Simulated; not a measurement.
# The cost of calculations on C3H6STe

C3H6STe (SMILES C[Te]C(C)=S) has 11 atoms, and is taken here as neutral and with spin multiplicity 1. A run at the CCSD(T)/def2-TZVPP level (269 basis functions) finished in 6.6 min, on 4 threads of an Arm Neoverse V1.

Neighbour distances: C–Te 2.10 to 2.12 Å, C–S 1.62 Å, C–C 1.50 Å, C–H 1.09 Å. Single points, computed with an electronic-structure code. Settings: core potential. Hardware for each run: 4 threads of an Arm Neoverse V1.

| Method | Basis | Energy (hartree) | Correlation energy (hartree) | HOMO–LUMO gap (eV) | Dipole (D) | Wall time | Notes |
| --- | --- | --- | --- | --- | --- | --- | --- |
| LDA | def2-TZVPP (269 functions) | −781.32348 | – | 2.45 | – | 1.8 s |  |
| BLYP-D4 | def2-TZVPP (269 functions) | −784.09871 | – | 2.45 | – | 2.9 s |  |
| B97M-V | def2-TZVPP (269 functions) | −784.08142 | – | 2.85 | – | 14 s |  |
| r²SCAN-D4 | def2-TZVPP (269 functions) | −784.19699 | – | 2.76 | 1.76 | 7.5 s | also forces |
| BHLYP-D4 | def2-TZVPP (269 functions) | −784.05693 | – | 6.12 | – | 7.0 s |  |
| HSE06-D4 | def2-TZVPP (269 functions) | −783.90530 | – | 3.58 | – | 5.0 s |  |
| PBE0-D4 | def2-TZVPP (269 functions) | −783.92170 | – | 4.33 | – | 4.5 s |  |
| B2PLYP | def2-TZVPP (269 functions) | −783.77272 | – | – | – | 9.0 s | 12 frozen orbitals |
| MP2 | def2-QZVPP (503 functions) | −783.03924 | −1.36752 | – | – | 38 s | 12 frozen orbitals |
| RPA@PBE | def2-TZVPP (269 functions) | −783.33312 | −1.74373 | – | – | 9.5 s | 12 frozen orbitals |
| CCSD(T) | def2-TZVPP (269 functions) | −782.87267 | −1.21965 | – | – | 6.6 min | 12 frozen orbitals |

With matching settings and hardware, B2PLYP/def2-TZVPP took about 5.1 times as long as LDA/def2-TZVPP, RPA@PBE/def2-TZVPP about 5.4 times and CCSD(T)/def2-TZVPP about 230 times. No ratio to LDA/def2-TZVPP is drawn for r²SCAN-D4/def2-TZVPP or MP2/def2-QZVPP, since the runs differ in settings.

Each time is the wall time of a single run on a host shared with other jobs, which makes it rough. The program was a development build of December 2026, and later builds may differ in speed. Unless noted, its times include a search for a lower state from other starts. Results belong to these settings; their convergence is not shown here.
